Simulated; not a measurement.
What r²SCAN and PBE0 cost for Si2NH

Si2NH (SMILES N=[Si]=[Si]) has 4 atoms, and is taken here as neutral and with spin multiplicity 1. A geometry optimisation at the PBE0/def2-TZVP level (111 basis functions) took 31 s, on 1 thread of an AMD EPYC 7R43 (Zen 3). Every run below took under a minute.

Neighbour distances: Si–Si 2.18 Å, Si–N 1.62 Å, N–H 1.01 Å. Single points, run with an electronic-structure code. Each one ran with 1 thread of an AMD EPYC (Zen 3).

Method     Basis                    Energy (hartree)  Wall time  Notes
r²SCAN-D4  def2-SVP (55 functions)  −633.88766        4.2 s      no search from other starts
HF         STO-3G (24 functions)    −625.27072        0.86 s

No ratio is drawn from the two times, since the runs differ in settings.

Neighbour distances at the start: Si–Si 2.18 Å, Si–N 1.62 Å, N–H 1.01 Å. Geometry optimisation, run with an electronic-structure code. Settings: def2-TZVP (111 functions). PBE0 took 31 s on 1 thread of an AMD EPYC 7R43 (Zen 3). Result: energy −633.93309 hartree, dipole 1.38 D.

The PBE0/def2-TZVP run was launched with:
    dft run in.yaml --threads 1 --pin off --events-out ev --progress --plain --max-ram 2176MiB

Each time is the wall time of a single run on a host shared with other jobs, which makes it rough. The times of the program are those of a development build of December 2026. Unless noted, its times include a search for a lower state from other starts. Results belong to these settings; their convergence is not shown here.
